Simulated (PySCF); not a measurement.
# C8H8 at 2 levels of theory: results, times and hardware

C8H8 (SMILES C=C1C=CC=CC=C1) has 16 atoms, and is taken here as neutral and with spin multiplicity 1. An NMR calculation at the PBE0/pcSseg-1 level (176 basis functions) needed 22 s in PySCF, on 1 thread of an Arm Neoverse V2. Every run below took under a minute.

Neighbour distances: C–C 1.34 to 1.45 Å, C–H 1.08 Å. NMR calculations with field gradients and a triplet excitation, computed with PySCF 2.14.0 (with in-house routines). Settings: density fitting. Each run used 1 thread of an Arm Neoverse V2.
- OPBE (pcseg-1, 152 functions; continuum solvent, water): 16 s; mean C shielding 60.7 ppm, mean H shielding 26.25 ppm, HOMO–LUMO gap 2.10 eV
- PBE0 (pcSseg-1, 176 functions): 22 s; mean C shielding 47.7 ppm, mean H shielding 26.33 ppm, HOMO–LUMO gap 3.72 eV

No ratio is drawn from the two times, since the runs differ in settings.

Times are wall-clock times, each measured once on a host shared with other jobs, which makes it rough. The results hold for the settings shown, and need not be converged.
